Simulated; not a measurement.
# CH5NO2Si: results and run times by method

CH5NO2Si has 10 atoms, and is taken here as neutral and with spin multiplicity 1. A run at the CCSD(T)/def2-TZVPP level (236 basis functions) needed 70 s, on 4 threads of an AMD EPYC 9B14. Every run below took under five minutes.

Neighbour distances include: Si–O 1.67 Å, Si–N 1.68 Å, Si–C 2.16 Å, C–O 1.42 Å. Single points, run with an electronic-structure code. Each run used 4 threads of an AMD EPYC 9B14.

| Method | Basis | Energy (hartree) | Correlation energy (hartree) | HOMO–LUMO gap (eV) | Dipole (D) | Wall time | Notes |
| --- | --- | --- | --- | --- | --- | --- | --- |
| PBE-D4 | def2-TZVPP (236 functions) | −535.59528 | – | 6.42 | 1.80 | 1.5 s | also forces |
| r²SCAN-D4 | def2-TZVPP (236 functions) | −535.86710 | – | 7.17 | 1.80 | 2.7 s | also forces |
| B3LYP-D4 | def2-TZVPP (236 functions) | −536.05013 | – | 8.28 | 1.75 | 2.6 s | also forces |
| PBE0-D4 | def2-TZVPP (236 functions) | −535.63032 | – | 8.85 | – | 1.6 s |  |
| ωB97X-V | def2-TZVPP (236 functions) | −535.89356 | – | 13.19 | – | 4.0 s |  |
| B2PLYP | def2-TZVPP (236 functions) | −535.72560 | – | – | – | 3.1 s | 9 frozen orbitals |
| MP2 | def2-QZVPP (448 functions) | −535.16071 | −1.03331 | – | – | 11 s | 9 frozen orbitals |
| CCSD(T) | def2-TZVPP (236 functions) | −535.12821 | −1.02230 | – | – | 70 s | 9 frozen orbitals |

With matching settings and hardware, r²SCAN-D4/def2-TZVPP took about 1.8 times as long as PBE-D4/def2-TZVPP, and B3LYP-D4/def2-TZVPP about 1.7 times. No ratio to PBE-D4/def2-TZVPP is drawn for the other higher levels, since the runs differ in settings.

The CCSD(T)/def2-TZVPP run was launched with `dft run in.yaml --threads 4 --pin off --events-out ev --progress --plain --max-ram 10444MiB`.

Each time is the wall time of a single run on a shared host, where other jobs can slow it. The program was a development build of December 2026, and later builds may differ in speed. Unless noted, its times include a search for a lower state from other starts. The results hold for the settings shown, and need not be converged.
